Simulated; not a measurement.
C2H6BNOS: results and run times by method

C2H6BNOS (SMILES OBC=NCS) has 12 atoms, and is taken here as neutral and with spin multiplicity 1. A run at the CCSD(T)/def2-TZVPP level (281 basis functions) finished in 5.9 min, on 4 threads of an Arm Neoverse V1. Every run below took under ten minutes.

Neighbour distances include: C–S 1.81 Å, B–O 1.35 Å, C–N 1.27 to 1.44 Å, B–C 1.56 Å. Single points, run with an electronic-structure code. Each one ran with 4 threads of an Arm Neoverse V1.

Method     Basis                       Energy (hartree)  Correlation energy (hartree)  HOMO–LUMO gap (eV)  Dipole (D)  Wall time  Notes
PBE-D4     def2-TZVPP (281 functions)  −632.51127        –                             2.97                1.99        3.3 s      also forces
r²SCAN-D4  def2-TZVPP (281 functions)  −632.80569        –                             3.39                2.04        6.5 s      also forces
B3LYP-D4   def2-TZVPP (281 functions)  −633.00780        –                             4.75                2.02        6.5 s      also forces
PBE0-D4    def2-TZVPP (281 functions)  −632.55696        –                             5.20                –           4.0 s
ωB97X-V    def2-TZVPP (281 functions)  −632.83257        –                             9.85                –           10 s
B2PLYP     def2-TZVPP (281 functions)  −632.65160        –                             –                   –           8.0 s      10 frozen orbitals
MP2        def2-QZVPP (535 functions)  −632.02383        −1.11620                      –                   –           49 s       10 frozen orbitals
CCSD(T)    def2-TZVPP (281 functions)  −632.01868        −1.13326                      –                   –           5.9 min    10 frozen orbitals

On like hardware and at like settings, r²SCAN-D4/def2-TZVPP took about 2.0 times as long as PBE-D4/def2-TZVPP, and B3LYP-D4/def2-TZVPP about 2.0 times. No ratio to PBE-D4/def2-TZVPP is drawn for the other higher levels, since the runs differ in settings.

The CCSD(T)/def2-TZVPP run was launched with:
    dft run in.yaml --threads 4 --pin off --events-out ev --progress --plain --max-ram 10444MiB

Times are wall-clock times, each measured once on a shared host, where other jobs can slow it. The times of the program are those of a development build of December 2026. Unless noted, its times include a search for a lower state from other starts. The results hold for the settings shown, and need not be converged.
